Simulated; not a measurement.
# What r²SCAN and CCSD(T) cost for C5H3FO

C5H3FO (SMILES C#CC(F)=CC=O) has 10 atoms, and is taken here as neutral and with spin multiplicity 1. A run at the CCSD(T)/def2-SVP level (113 basis functions) took 15 s, on 2 threads of an Intel Xeon at 2.7 GHz. Every run below took under a minute.

Neighbour distances: C–F 1.34 Å, C–O 1.21 Å, C–C 1.21 to 1.47 Å, C–H 1.08 to 1.12 Å. Single points, run with an electronic-structure code. Hardware for each run: 2 threads of an Intel Xeon at 2.7 GHz.

| Method | Basis | Energy (hartree) | Correlation energy (hartree) | Wall time | Notes |
| --- | --- | --- | --- | --- | --- |
| MP2 | def2-TZVPP (259 functions) | −366.66496 | −1.23727 | 9.0 s | 7 frozen orbitals |
| CCSD(T) | def2-SVP (113 functions) | −366.05917 | −1.06468 | 15 s | 7 frozen orbitals |

No cost ratio is given, since the runs differ in settings.

Another geometry was used too. Neighbour distances: C–F 1.34 Å, C–O 1.21 Å, C–C 1.20 to 1.46 Å, C–H 1.05 to 1.11 Å. Single point, computed with an electronic-structure code. Settings: def2-SVP (113 functions); no search from other starts. r²SCAN-D4 took 1.7 s on 2 threads of an Intel Xeon at 2.7 GHz. Result: energy −366.81768 hartree.

The CCSD(T)/def2-SVP run was launched with `dft run input.yaml --threads 2 --pin off --max-ram 4350MiB --events-out events.jsonl --progress --plain --runs-dir runs`.

Each time is the wall time of a single run on a shared host, where other jobs can slow it. The program was a development build of December 2026, and later builds may differ in speed. Unless noted, its times include a search for a lower state from other starts. Results belong to these settings; their convergence is not shown here.
